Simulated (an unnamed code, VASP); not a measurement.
What r²SCAN cost for NaNbI6

The system is a crystal of composition NaNbI6. A relaxation of cell and atoms at the r²SCAN+rVV10 level (8 atoms, 4×4×4 k mesh) took 2.0 min in the unnamed code, on 4 threads of an Arm Neoverse V1.

Starting cell: 8 atoms, space group R-3, edges of 7.385 Å, angles of 109°, 39.49 Å³ per atom. Relaxation of cell and atoms, run with the unnamed code. Settings: plane waves to 500 eV with PAW; a 4×4×4 k mesh; no spin polarisation. r²SCAN+rVV10 took 2.0 min on 4 threads of an Arm Neoverse V1. Result: relaxed volume 40.24 Å³/atom, gap 0.84 eV.

The cell is the same as at the start above. Single point with forces and stress, computed with VASP 6.6.1. Settings: plane waves to 500 eV with PAW (I, Na_pv, Nb_sv); a 4×4×4 k mesh; no spin polarisation; PBEsol. Result: gap 0.67 eV, pressure 0.0 GPa.

The r²SCAN+rVV10 run was launched with:
    dft run input.yaml --threads 4 --pin off --max-ram 4608MiB --backend cpu --events-out ev --progress --plain --runs-dir out

Each time is the wall time of a single run on a host shared with other jobs, which makes it rough. The unnamed code was a development build of December 2026, and later builds may differ in speed. Gaps are read on the k mesh, which can miss the band edges. The results hold for the settings shown, and need not be converged.
